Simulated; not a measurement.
# C4H7BO2 at 3 levels of theory: results, times and hardware

C4H7BO2 (SMILES BC1(C=O)COC1) has 14 atoms, and is taken here as neutral and with spin multiplicity 1. A run at the CCSD(T)/def2-SVP level (133 basis functions) finished in 44 s, on 2 threads of an Arm Neoverse V2. Every run below took under a minute.

Neighbour distances include: C–O 1.21 to 1.45 Å, C–C 1.49 to 1.59 Å, B–C 1.54 Å, C–H 1.10 to 1.13 Å. Single points, computed with an electronic-structure code. Hardware for each run: 2 threads of an Arm Neoverse V2.

| Method | Basis | Energy (hartree) | Correlation energy (hartree) | Wall time | Notes |
| --- | --- | --- | --- | --- | --- |
| MP2 | def2-TZVPP (315 functions) | −331.21873 | −1.21913 | 14 s | 7 frozen orbitals |
| CCSD(T) | def2-SVP (133 functions) | −330.69120 | −1.07348 | 44 s | 7 frozen orbitals |

No cost ratio is given, since the runs differ in settings.

Another geometry was used too. Neighbour distances include: C–O 1.20 to 1.43 Å, C–C 1.50 to 1.55 Å, B–C 1.57 Å, C–H 1.09 to 1.11 Å. Single point, computed with an electronic-structure code. Settings: def2-SVP (133 functions); no search from other starts. r²SCAN-D4 took 3.9 s on 2 threads of an Arm Neoverse V2. Result: energy −331.40653 hartree, HOMO–LUMO gap 3.15 eV.

The CCSD(T)/def2-SVP run was launched with `dft run input.yaml --threads 2 --pin off --max-ram 5220MiB --events-out events.jsonl --progress --plain --runs-dir runs`.

Times are wall-clock times, each measured once on a shared host, where other jobs can slow it. The program was a development build of December 2026, and later builds may differ in speed. Unless noted, its times include a search for a lower state from other starts. Results belong to these settings; their convergence is not shown here.
